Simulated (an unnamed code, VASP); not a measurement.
Timings for Sr2TeI: PBE0

The system is a crystal of composition Sr2TeI. A run at the PBE0 level (4 atoms, 3×3×3 k mesh) took 27 s in the unnamed code, on 2 threads of an Intel Xeon 6975P-C (Granite Rapids).

Starting cell: 4 atoms, space group R-3m, edges of 4.314, 4.314 and 8.645 Å, angles of 104.4°, 90° and 120°, 33.36 Å³ per atom. Relaxation of cell and atoms, computed with VASP 6.6.1. Settings: plane waves to 500 eV with PAW (I, Sr_sv, Te); a 5×5×5 k mesh; no spin polarisation; PBE. Result: relaxed volume 37.84 Å³/atom, no gap.

The cell is the same as at the start above. Single point with forces, stress, DOS, Bader charges, populations and fields on a grid, run with the unnamed code. Settings: plane waves to 420 eV with PAW; a 3×3×3 k mesh; no spin polarisation. PBE0 took 27 s on 2 threads of an Intel Xeon 6975P-C (Granite Rapids). Result: no gap, pressure 12.3 GPa, largest force 3.870 eV/Å.

The forces show that the atoms are well away from equilibrium.

The PBE0 run was launched with:
    dft run input.yaml --threads 2 --pin off --max-ram 5120MiB --backend cpu --events-out ev --progress --plain --runs-dir out

Each time is the wall time of a single run on a shared host, where other jobs can slow it. The unnamed code was a development build of December 2026, and later builds may differ in speed. The 3×3×3 mesh is coarse, and a denser one would cost more. The results hold for the settings shown, and need not be converged.
